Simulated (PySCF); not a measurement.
# What ωB97X and PBE0 cost for C5H6NS

C5H6NS (SMILES [S-]Cn1cccc1) has 13 atoms, and is taken here with a charge of −1 and with spin multiplicity 1. An NMR calculation at the PBE0/pcSseg-1 level (156 basis functions) finished in 10 s in PySCF, on 1 thread of an AMD EPYC 9R45 (Zen 5). Every run below took under a minute.

Neighbour distances: C–S 1.80 Å, C–N 1.35 to 1.44 Å, C–C 1.37 to 1.41 Å, C–H 1.07 to 1.10 Å. NMR calculations, computed with PySCF 2.14.0 (with in-house routines). Settings: pcSseg-1 (156 functions); density fitting. Each run used 1 thread of an AMD EPYC 9R45 (Zen 5).

| Method | Mean C shielding (ppm) | Mean H shielding (ppm) | HOMO–LUMO gap (eV) | Wall time | Notes |
| --- | --- | --- | --- | --- | --- |
| PBE0 | 83.4 | 25.65 | 4.79 | 10 s | also field gradients and a triplet excitation |
| ωB97X | 84.9 | 25.82 | 9.86 | 13 s | continuum solvent, benzene |

No ratio is drawn from the two times, since the runs differ in settings.

Each time is the wall time of a single run on a shared host, where other jobs can slow it. Results belong to these settings; their convergence is not shown here.
